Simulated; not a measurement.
How long does HSE06 take for Si32N32O15?

The system is a supercell of composition Si32N32O15. A run at the HSE06 level (79 atoms, 1×1×1 k mesh) took 15 s, on one NVIDIA H100 GPU and 4 threads of an AMD EPYC 7R13 (Zen 3).

Cell: 79 atoms, edges of 10.489, 10.489 and 9.730 Å, angles of 90°, 90° and 63.5°, 12.12 Å³ per atom. Single points with forces, run with an electronic-structure code. Settings: plane waves to 420 eV with PAW (an earlier set); no spin polarisation. Each run used one NVIDIA H100 GPU and 4 threads of an AMD EPYC 7R13 (Zen 3).

Method  k mesh         Gap (eV)  Largest force (eV/Å)  Wall time
PBEsol  1×1×1 shifted  4.60      0.058                 8.8 s
HSE06   1×1×1          5.96      0.217                 15 s

No ratio is drawn from the two times, since the runs differ in settings.

Times are wall-clock times, each measured once on a host shared with other jobs, which makes it rough. Other jobs may have used the GPU too. The program was a development build of December 2026, and later builds may differ in speed. Gaps lie between the cell's highest filled and lowest empty level on the k mesh. Results belong to these settings; their convergence is not shown here.
